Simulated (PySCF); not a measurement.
# C2HO4: results and run times by method

C2HO4 (SMILES O=C([O-])C(=O)O) has 7 atoms, and is taken here with a charge of −1 and with spin multiplicity 1. An NMR calculation at the PBE0/pcSseg-1 level (107 basis functions) took 8.8 s in PySCF, on 1 thread of an Intel Xeon Platinum 8488C (Sapphire Rapids). Every run below took under a minute.

Neighbour distances: C–O 1.21 to 1.35 Å, C–C 1.60 Å, O–H 0.97 Å. NMR calculations with field gradients, computed with PySCF 2.14.0 (with in-house routines). Settings: density fitting. Each one ran with 1 thread of an Intel Xeon Platinum 8488C (Sapphire Rapids).

| Method | Basis | Mean C shielding (ppm) | Mean H shielding (ppm) | HOMO–LUMO gap (eV) | Wall time | Notes |
| --- | --- | --- | --- | --- | --- | --- |
| BLYP | pcJ-1 (172 functions) | 15.1 | 27.79 | 3.03 | 15 s | also a triplet excitation |
| PBE0 | pcSseg-1 (107 functions) | 20.5 | 27.13 | 5.76 | 8.8 s | also fields on a grid |

No ratio is drawn from the two times, since the runs differ in settings.

Times are wall-clock times, each measured once on a host shared with other jobs, which makes it rough. Results belong to these settings; their convergence is not shown here.
